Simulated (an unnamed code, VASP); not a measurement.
# SnSi2: results and run times by method

The system is a crystal of composition SnSi2. A run at the HSE06 level (6 atoms, 6×6×2 k mesh) needed 65 s in the unnamed code, on 4 threads of an Arm Neoverse N1.

Cell: 6 atoms, space group P-3m1, edges of 4.120, 4.120 and 10.085 Å, angles of 90°, 90° and 120°, 24.71 Å³ per atom. Single points with forces and stress, computed with the unnamed code. Settings: a 6×6×2 k mesh; no spin polarisation.

| Method | Basis | Gap (eV) | Pressure (GPa) | Largest force (eV/Å) | Wall time | Hardware |
| --- | --- | --- | --- | --- | --- | --- |
| PBE | PAW, 420 eV | 0.08 | 1.5 | 0.068 | 2.3 s | 4 threads, Arm Neoverse N1 |
| r²SCAN | PAW, 500 eV | 0.31 | 0.0 | 0.004 | 4.1 s | 2 threads, Arm Neoverse V2 |
| HSE06 | PAW, 420 eV | 0.62 | −0.3 | 0.031 | 65 s | 4 threads, Arm Neoverse N1 |

At the same numerical settings on the same kind of machine, HSE06 took about 28 times as long as PBE. No ratio to PBE is drawn for r²SCAN, since the runs differ in hardware and settings. From PBE to HSE06 the gap goes from 0.08 to 0.62 eV.

Starting cell: 6 atoms, space group P-3m1, edges of 4.148, 4.148 and 10.172 Å, angles of 90°, 90° and 120°, 25.26 Å³ per atom. Relaxation of cell and atoms, computed with VASP 6.6.1. Settings: plane waves to 550 eV with PAW (Si, Sn_d); a 6×6×2 k mesh; no spin polarisation; r²SCAN. Result: relaxed volume 24.67 Å³/atom, gap 0.31 eV.

The HSE06 run was launched with `dft run input.yaml --threads 4 --pin off --max-ram 4608MiB --backend cpu --events-out ev --progress --plain --runs-dir out`.

Times are wall-clock times, each measured once on a host shared with other jobs, which makes it rough. The times of the unnamed code are those of a development build of December 2026. Gaps are read on the k mesh, which can miss the band edges. Results belong to these settings; their convergence is not shown here.
